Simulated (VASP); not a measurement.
# IrF: results and run times by method

The system is a periodic cell of composition IrF. A run at the r²SCAN level (4 atoms, 1×3×3 k mesh) took 2.1 min in VASP, with 1 MPI rank on an AMD EPYC (Zen 3). Every run below took under five minutes.

Cell: 4 atoms, space group P1, edges of 6.762, 3.459 and 3.350 Å, angles of 64.3°, 57.6° and 59.7°, 13.91 Å³ per atom. Single points with forces and stress, computed with VASP 6.6.1. Settings: a 1×3×3 k mesh; no spin polarisation. Each run used 1 MPI rank on an AMD EPYC (Zen 3).
- PBE (plane waves to 600 eV with PAW (F, Ir)): 22 s; no gap, pressure 3.3 GPa, largest force 0.665 eV/Å
- r²SCAN (plane waves to 660 eV with PAW (F, Ir); also fields on a grid): 2.1 min; no gap, pressure −0.6 GPa, largest force 0.609 eV/Å

No cost ratio is given, since the runs differ in settings. The forces show that the atoms are well away from equilibrium. The time of r²SCAN includes a first step with PBE, which took 24 s.

Each step of the r²SCAN run was launched with `mpirun -np 1 vasp_std > vasp.out`.

Each time is the wall time of a single run on a shared host, where other jobs can slow it. The 1×3×3 mesh is coarse, and a denser one would cost more. The results hold for the settings shown, and need not be converged.
